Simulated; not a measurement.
How long does HSE06 take for Al32NHO47?

The system is a supercell of composition Al32NHO47. A run at the HSE06 level (81 atoms, 1×1×1 k mesh) finished in 31 s, on 8 threads of an Intel Xeon Platinum 8375C (Ice Lake), building on an earlier run.

Cell: 81 atoms, edges of 10.361 Å, angles of 55.3°, 8.65 Å³ per atom. Single points with forces, computed with an electronic-structure code. Settings: no spin polarisation. Each one ran with 8 threads of an Intel Xeon Platinum 8375C (Ice Lake).

Method  Basis                         k mesh         Gap (eV)  Largest force (eV/Å)  Wall time  Notes
PBE     PAW (an earlier set), 420 eV  2×2×2 shifted  5.84      0.067                 19 s       started from an earlier run; also populations and analysis of states
r²SCAN  PAW (an earlier set), 500 eV  1×1×1          6.39      0.373                 5.7 s
HSE06   PAW (an earlier set), 420 eV  1×1×1          7.33      0.366                 31 s       started from an earlier run; also populations and analysis of states

No ratio to PBE is drawn for r²SCAN or HSE06, since the runs differ in settings.

The HSE06 run was launched with:
    dft run input.yaml --threads 8 --pin off --max-ram 19783MiB --backend cpu --events-out ev --progress --plain --runs-dir out

Each time is the wall time of a single run on a shared host, where other jobs can slow it. The program was a development build of December 2026, and later builds may differ in speed. Gaps lie between the cell's highest filled and lowest empty level on the k mesh. The 1×1×1 mesh is coarse, and a denser one would cost more. The results hold for the settings shown, and need not be converged.
